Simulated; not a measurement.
# Timings for C2H10InN: r²SCAN, CCSD(T) and more

C2H10InN (SMILES CC[NH2+][InH3-]) has 14 atoms, and is taken here as neutral and with spin multiplicity 1. A run at the CCSD(T)/def2-SVP level (118 basis functions) took 16 s, on 2 threads of an Arm Neoverse V2. Every run below took under a minute.

Neighbour distances include: In–N 2.38 Å, C–N 1.47 Å, C–C 1.52 Å, In–H 1.74 to 1.75 Å. Single points, run with an electronic-structure code. Settings: core potential. Each one ran with 2 threads of an Arm Neoverse V2.

| Method | Basis | Energy (hartree) | Correlation energy (hartree) | Wall time | Notes |
| --- | --- | --- | --- | --- | --- |
| MP2 | def2-TZVPP (283 functions) | −326.14156 | −0.89238 | 6.9 s | 7 frozen orbitals |
| CCSD(T) | def2-SVP (118 functions) | −325.75311 | −0.66148 | 16 s | 7 frozen orbitals |

No cost ratio is given, since the runs differ in settings.

Another geometry was used too. Neighbour distances include: In–N 2.33 Å, C–N 1.47 Å, C–C 1.52 Å, In–H 1.69 Å. Single point, computed with an electronic-structure code. Settings: def2-SVP (118 functions); no search from other starts; core potential. r²SCAN-D4 took 3.3 s on 2 threads of an AMD EPYC 7R43 (Zen 3). Result: energy −326.96823 hartree, HOMO–LUMO gap 6.10 eV.

The CCSD(T)/def2-SVP run was launched with `dft run input.yaml --threads 2 --pin off --max-ram 5220MiB --events-out events.jsonl --progress --plain --runs-dir runs`.

Each time is the wall time of a single run on a host shared with other jobs, which makes it rough. The times of the program are those of a development build of December 2026. Unless noted, its times include a search for a lower state from other starts. Results belong to these settings; their convergence is not shown here.
